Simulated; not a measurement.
# What r²SCAN and PBE0 cost for C2H2F2Si

C2H2F2Si (SMILES C#C[SiH](F)F) has 7 atoms, and is taken here as neutral and with spin multiplicity 3, which need not be its ground state. A run at the PBE0/def2-TZVPD level (215 basis functions) needed 68 s, on 1 thread of an Arm Neoverse V1. Every run below took under five minutes.

Neighbour distances include: Si–F 1.61 Å, Si–C 1.82 Å, C–C 1.22 Å, Si–H 1.47 Å. Single point, computed with an electronic-structure code. Settings: def2-TZVPD (215 functions); unrestricted. PBE0 took 68 s on 1 thread of an Arm Neoverse V1. Result: energy −566.20689 hartree.

Another geometry was used too. Neighbour distances include: Si–F 1.60 Å, Si–C 1.84 Å, C–C 1.20 Å, Si–H 1.44 Å. Single point, computed with an electronic-structure code. Settings: def2-SVP (84 functions); unrestricted; no search from other starts. r²SCAN-D4 took 10 s on 1 thread of an Arm Neoverse V1. Result: energy −565.99883 hartree.

The PBE0/def2-TZVPD run was launched with `dft run input.yaml --threads 1 --pin off --max-ram 2610MiB --events-out events.jsonl --progress --plain --runs-dir runs`.

Times are wall-clock times, each measured once on a host shared with other jobs, which makes it rough. The times of the program are those of a development build of December 2026. Unless noted, its times include a search for a lower state from other starts. Results belong to these settings; their convergence is not shown here.
